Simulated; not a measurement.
# How long does r²SCAN take for Hf5C3?

The system is a crystal of composition Hf5C3. A run at the r²SCAN level (8 atoms, 10×10×2 k mesh) finished in 51 s, on 1 thread of an Intel Xeon 6975P-C (Granite Rapids).

Cell: 8 atoms, space group P4/mmm, edges of 3.083, 3.083 and 14.409 Å, angles of 90°, 17.12 Å³ per atom. Single points with forces and stress, run with an electronic-structure code. Settings: a 10×10×2 k mesh; no spin polarisation. Hardware for each run: 1 thread of an Intel Xeon 6975P-C (Granite Rapids).

| Method | Basis | Gap (eV) | Pressure (GPa) | Largest force (eV/Å) | Wall time | Notes |
| --- | --- | --- | --- | --- | --- | --- |
| PBE | PAW, 420 eV | none | 0.0 | 0.004 | 2.3 min | also bands on a path, DOS, Bader charges and populations |
| r²SCAN | PAW, 500 eV | none | −1.6 | 0.426 | 51 s |  |

No ratio is drawn from the two times, since the runs differ in settings.

The r²SCAN run was launched with `dft run input.yaml --threads 1 --pin off --max-ram 2560MiB --backend cpu --events-out ev --progress --plain --runs-dir out`.

Times are wall-clock times, each measured once on a shared host, where other jobs can slow it. The program was a development build of December 2026, and later builds may differ in speed. Results belong to these settings; their convergence is not shown here.
